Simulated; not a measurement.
# Pt3N: results and run times by method

Pt3N has 4 atoms, and is taken here with a charge of +1 and with spin multiplicity 3, which need not be its ground state. A run at the RPA@PBE/def2-TZVP level (151 basis functions) took 10 s, on 4 threads of an Arm Neoverse V1, building on an earlier run. Every run below took under five minutes.

Neighbour distances: Pt–Pt 2.60 to 3.10 Å, Pt–N 1.79 Å. Single points, run with an electronic-structure code. Settings: def2-TZVP (151 functions); unrestricted; no search from other starts; core potential; started from an earlier run. Each one ran with 4 threads of an Arm Neoverse V1.

| Method | Energy (hartree) | Correlation energy (hartree) | Wall time | Notes |
| --- | --- | --- | --- | --- |
| PBE-D4 | −412.59759 | – | 11 s |  |
| revPBE-D4 | −412.77567 | – | 11 s |  |
| r²SCAN-D4 | −412.62627 | – | 34 s |  |
| B3LYP-D4 | −412.60635 | – | 19 s |  |
| PBE0-D4 | −412.38691 | – | 17 s |  |
| ωB97M-V | −412.15064 | – | 84 s |  |
| RPA@PBE | −411.29744 | −2.07626 | 10 s | 1 frozen orbital |

No ratio to PBE-D4 is drawn for the higher levels, because of a start from an earlier run.

The RPA@PBE run was launched with `dft run in.yaml --threads 4 --pin off --events-out ev --progress --plain --max-ram 3916MiB`.

Times are wall-clock times, each measured once on a host shared with other jobs, which makes it rough. The program was a development build of December 2026, and later builds may differ in speed. The results hold for the settings shown, and need not be converged.
